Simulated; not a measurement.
# What HF and r²SCAN cost for C3H8AlF

C3H8AlF (SMILES C[CH](C)[AlH][F]) has 13 atoms, and is taken here as neutral and with spin multiplicity 1. A run at the r²SCAN-D4/def2-SVP level (114 basis functions) finished in 2.4 s, on 2 threads of an Arm Neoverse V1. Every run below took under ten seconds.

Neighbour distances include: Al–F 1.65 Å, Al–C 2.01 Å, C–C 1.53 to 1.54 Å, Al–H 1.53 Å. Single points, computed with an electronic-structure code. Hardware for each run: 2 threads of an Arm Neoverse V1.

| Method | Basis | Energy (hartree) | Wall time | Notes |
| --- | --- | --- | --- | --- |
| r²SCAN-D4 | def2-SVP (114 functions) | −461.07897 | 2.4 s | no search from other starts |
| HF | STO-3G (37 functions) | −453.98137 | 0.18 s |  |

No ratio is drawn from the two times, since the runs differ in settings.

The r²SCAN-D4/def2-SVP run was launched with `dft run input.yaml --threads 2 --pin off --max-ram 4350MiB --events-out events.jsonl --progress --plain --runs-dir runs`.

Times are wall-clock times, each measured once on a host shared with other jobs, which makes it rough. The program was a development build of December 2026, and later builds may differ in speed. Unless noted, its times include a search for a lower state from other starts. Results belong to these settings; their convergence is not shown here.
